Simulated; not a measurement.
# Nb3Al2N at 2 levels of theory: results, times and hardware

The system is a periodic cell of composition Nb3Al2N. A relaxation of cell and atoms at the r²SCAN level (24 atoms, 6×6×6 k mesh) took 8.4 min, on 4 threads of an Arm Neoverse N1. Every run below took under ten minutes.

Starting cell: 24 atoms, space group P4_132, edges of 7.063 Å, angles of 90°, 14.68 Å³ per atom. Relaxations of cell and atoms, run with an electronic-structure code. Settings: a 6×6×6 k mesh; no spin polarisation.
- PBE (plane waves to 420 eV with PAW): 7.5 min on 1 thread of an Arm Neoverse V2; relaxed volume 14.63 Å³/atom, no gap
- r²SCAN (plane waves to 500 eV with PAW): 8.4 min on 4 threads of an Arm Neoverse N1; relaxed volume 14.51 Å³/atom, no gap

No cost ratio is given, since the runs differ in hardware and settings.

The r²SCAN run was launched with `dft run input.yaml --threads 4 --pin off --max-ram 8192MiB --backend cpu --events-out ev --progress --plain --runs-dir out`.

Times are wall-clock times, each measured once on a host shared with other jobs, which makes it rough. The times of the program are those of a development build of December 2026. Results belong to these settings; their convergence is not shown here.
